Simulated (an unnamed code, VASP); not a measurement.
# What r²SCAN cost for YHO2

The system is a crystal of composition YHO2. A relaxation of cell and atoms at the r²SCAN level (8 atoms, 12×12×4 k mesh) finished in 40 s in the unnamed code, on 1 thread of an Intel Xeon Platinum 8488C (Sapphire Rapids).

Starting cell: 8 atoms, space group P6_3/mmc, edges of 3.282, 3.282 and 9.038 Å, angles of 90°, 90° and 120°, 10.54 Å³ per atom. Relaxation of cell and atoms, computed with the unnamed code. Settings: plane waves to 500 eV with PAW; a 12×12×4 k mesh; no spin polarisation. r²SCAN took 40 s on 1 thread of an Intel Xeon Platinum 8488C (Sapphire Rapids). Result: relaxed volume 10.56 Å³/atom, gap 0.05 eV.

Another cell: 8 atoms, space group P6_3/mmc, edges of 3.504, 3.504 and 9.141 Å, angles of 90°, 90° and 120°, 12.15 Å³ per atom. Single point with forces and stress, run with VASP 6.6.1. Settings: plane waves to 600 eV with PAW (H, O, Y_sv); a 6×6×2 k mesh; no spin polarisation; PBE-D3(BJ) with 1 MPI rank on an AMD EPYC 9R14 (Zen 4). Result: gap 4.32 eV, pressure −0.1 GPa, largest force 0.056 eV/Å.

The r²SCAN run was launched with `dft run input.yaml --threads 1 --pin off --max-ram 3072MiB --backend cpu --events-out ev --progress --plain --runs-dir out`.

Each time is the wall time of a single run on a host shared with other jobs, which makes it rough. The times of the unnamed code are those of a development build of December 2026. Gaps are read on the k mesh, which can miss the band edges. Results belong to these settings; their convergence is not shown here.
